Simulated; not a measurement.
# Al4H7: results and run times by method

Al4H7 has 11 atoms, and is taken here with a charge of −1 and with spin multiplicity 1. A run at the PBE0-D4/def2-TZVPD level (235 basis functions) took 6.5 s, on 4 threads of an Arm Neoverse N1, building on an earlier run. Every run below took under a minute.

Neighbour distances: Al–Al 2.50 to 3.01 Å, Al–H 1.61 to 1.83 Å. Single points, computed with an electronic-structure code. Settings: def2-TZVPD (235 functions); no search from other starts; started from an earlier run. Hardware for each run: 4 threads of an Arm Neoverse N1.
- PBE-D4 (also forces): 5.5 s; energy −973.39547 hartree, HOMO–LUMO gap 1.51 eV
- r²SCAN-D4: 9.5 s; energy −973.83090 hartree, HOMO–LUMO gap 1.84 eV
- HF: 3.3 s; energy −971.73079 hartree, HOMO–LUMO gap 6.92 eV
- PBE0-D4: 6.5 s; energy −973.48852 hartree, HOMO–LUMO gap 2.95 eV
- r²SCAN0-D4: 11 s; energy −973.81174 hartree, HOMO–LUMO gap 3.15 eV

No ratio to PBE-D4 is drawn for r²SCAN-D4, PBE0-D4 or r²SCAN0-D4, since the runs differ in settings.

The PBE0-D4 run was launched with `dft run in.yaml --threads 4 --pin off --events-out ev --progress --plain --max-ram 3916MiB`.

Times are wall-clock times, each measured once on a host shared with other jobs, which makes it rough. The program was a development build of December 2026, and later builds may differ in speed. Results belong to these settings; their convergence is not shown here.
